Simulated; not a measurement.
# CH4F2GeO at 11 levels of theory: results, times and hardware

CH4F2GeO (SMILES FC(F)[O][GeH3]) has 9 atoms, and is taken here as neutral and with spin multiplicity 1. A run at the CCSD(T)/def2-TZVPP level (228 basis functions) needed 3.3 min, on 4 threads of an Arm Neoverse V2. Every run below took under five minutes.

Neighbour distances include: Ge–O 1.82 Å, C–F 1.36 to 1.37 Å, C–O 1.33 Å, Ge–H 1.53 Å. Single points, run with an electronic-structure code. Each one ran with 4 threads of an Arm Neoverse V2.

| Method | Basis | Energy (hartree) | Correlation energy (hartree) | HOMO–LUMO gap (eV) | Dipole (D) | Wall time | Notes |
| --- | --- | --- | --- | --- | --- | --- | --- |
| LDA | def2-TZVPP (228 functions) | −2387.25293 | – | 6.59 | – | 1.1 s |  |
| revPBE-D4 | def2-TZVPP (228 functions) | −2392.33224 | – | 6.80 | – | 1.8 s |  |
| B97M-V | def2-TZVPP (228 functions) | −2392.10320 | – | 7.47 | – | 8.5 s |  |
| r²SCAN-D4 | def2-TZVPP (228 functions) | −2392.43667 | – | 7.47 | 1.57 | 3.9 s | also forces |
| HSE06-D4 | def2-TZVPP (228 functions) | −2391.99589 | – | 8.47 | – | 2.9 s |  |
| PBE0-D4 | def2-TZVPP (228 functions) | −2392.00924 | – | 9.25 | – | 2.7 s |  |
| r²SCAN0-D4 | def2-TZVPP (228 functions) | −2392.37445 | – | 9.72 | – | 4.5 s |  |
| B2PLYP | def2-TZVPP (228 functions) | −2392.02682 | – | – | – | 4.8 s | 13 frozen orbitals |
| MP2 | def2-QZVPP (437 functions) | −2391.02099 | −1.49634 | – | – | 20 s | 13 frozen orbitals |
| RPA@PBE | def2-TZVPP (228 functions) | −2391.16414 | −1.78013 | – | – | 4.6 s | 13 frozen orbitals |
| CCSD(T) | def2-TZVPP (228 functions) | −2390.67943 | −1.21109 | – | – | 3.3 min | 13 frozen orbitals |

At the same numerical settings on the same kind of machine, B2PLYP/def2-TZVPP took about 4.5 times as long as LDA/def2-TZVPP, RPA@PBE/def2-TZVPP about 4.3 times and CCSD(T)/def2-TZVPP about 190 times. No ratio to LDA/def2-TZVPP is drawn for r²SCAN-D4/def2-TZVPP or MP2/def2-QZVPP, since the runs differ in settings.

The CCSD(T)/def2-TZVPP run was launched with `dft run in.yaml --threads 4 --pin off --events-out ev --progress --plain --max-ram 10444MiB`.

Each time is the wall time of a single run on a shared host, where other jobs can slow it. The times of the program are those of a development build of December 2026. Unless noted, its times include a search for a lower state from other starts. The results hold for the settings shown, and need not be converged.
